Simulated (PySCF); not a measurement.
# Timings for C10H16: PBE and PBE0

C10H16 (SMILES CC1=CCC2CC1C2(C)C) has 26 atoms, and is taken here as neutral and with spin multiplicity 1. An NMR calculation at the PBE0/pcSseg-1 level (250 basis functions) needed 48 s in PySCF, on 1 thread of an Arm Neoverse V2. Every run below took under five minutes.

Neighbour distances: C–C 1.34 to 1.57 Å, C–H 1.10 to 1.11 Å. NMR calculations, run with PySCF 2.14.0 (with in-house routines). Settings: pcSseg-1 (250 functions); density fitting. Hardware for each run: 1 thread of an Arm Neoverse V2.
- PBE: 70 s; mean C shielding 124.1 ppm, mean H shielding 29.36 ppm, HOMO–LUMO gap 4.92 eV
- PBE0 (continuum solvent, tetrahydrofuran): 48 s; mean C shielding 129.8 ppm, mean H shielding 29.45 ppm, HOMO–LUMO gap 7.01 eV

No ratio is drawn from the two times, since the runs differ in settings.

Each time is the wall time of a single run on a host shared with other jobs, which makes it rough. The results hold for the settings shown, and need not be converged.
